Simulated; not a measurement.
# CH4AlNSi at 6 levels of theory: results, times and hardware

CH4AlNSi (SMILES N=C=[SiH][AlH2]) has 8 atoms, and is taken here as neutral and with spin multiplicity 1. A run at the CCSD(T)/def2-TZVPP level (202 basis functions) needed 18 s, on 2 threads of an AMD EPYC 9R45 (Zen 5).

Neighbour distances include: Al–Si 2.41 Å, Si–C 1.80 Å, C–N 1.20 Å, Si–H 1.50 Å. Single points, run with an electronic-structure code. Settings: def2-TZVPP (202 functions). Hardware for each run: 2 threads of an AMD EPYC 9R45 (Zen 5).

| Method | Energy (hartree) | Correlation energy (hartree) | HOMO–LUMO gap (eV) | Wall time | Notes |
| --- | --- | --- | --- | --- | --- |
| PBE-D4 | −626.76814 | – | – | 1.0 s |  |
| r²SCAN-D4 | −627.05368 | – | – | 1.6 s |  |
| B3LYP-D4 | −627.21776 | – | – | 1.2 s |  |
| PBE0-D4 | −626.81258 | – | 4.55 | 1.4 s |  |
| ωB97M-V | −627.07755 | – | – | 3.7 s |  |
| CCSD(T) | −626.07617 | −0.61851 | – | 18 s | 12 frozen orbitals |

At the same numerical settings on the same kind of machine, r²SCAN-D4 took about 1.6 times as long as PBE-D4, ωB97M-V about 3.7 times and CCSD(T) about 18 times.

The CCSD(T) run was launched with `dft run in.yaml --threads 2 --pin off --events-out ev --progress --plain --max-ram 4352MiB`.

Times are wall-clock times, each measured once on a host shared with other jobs, which makes it rough. The times of the program are those of a development build of December 2026. Unless noted, its times include a search for a lower state from other starts. Results belong to these settings; their convergence is not shown here.
